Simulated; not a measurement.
# CH4ClSiSn: results and run times by method

CH4ClSiSn has 8 atoms, and is taken here with a charge of +1 and with spin multiplicity 1. A run at the r²SCAN-D4/def2-SVP level (96 basis functions) finished in 6.3 s, on 1 thread of an AMD EPYC (Zen 3). Every run below took under ten seconds.

Neighbour distances include: Sn–C 2.19 Å, Si–Cl 1.99 Å, Si–C 1.80 Å, Si–H 1.45 Å. No bond of normal length joins CH2ClSiSn, H and H, which come within 0.85 Å. Single points, run with an electronic-structure code. Hardware for each run: 1 thread of an AMD EPYC (Zen 3).

| Method | Basis | Energy (hartree) | HOMO–LUMO gap (eV) | Wall time | Notes |
| --- | --- | --- | --- | --- | --- |
| r²SCAN-D4 | def2-SVP (96 functions) | −1003.92811 | 2.22 | 6.3 s | no search from other starts; core potential |
| HF | STO-3G (54 functions) | −6742.93031 | – | 2.1 s |  |

No cost ratio is given, since the runs differ in settings.

The r²SCAN-D4/def2-SVP run was launched with `dft run input.yaml --threads 1 --pin off --max-ram 2610MiB --events-out events.jsonl --progress --plain --runs-dir runs`.

Times are wall-clock times, each measured once on a host shared with other jobs, which makes it rough. The times of the program are those of a development build of December 2026. Unless noted, its times include a search for a lower state from other starts. The results hold for the settings shown, and need not be converged.
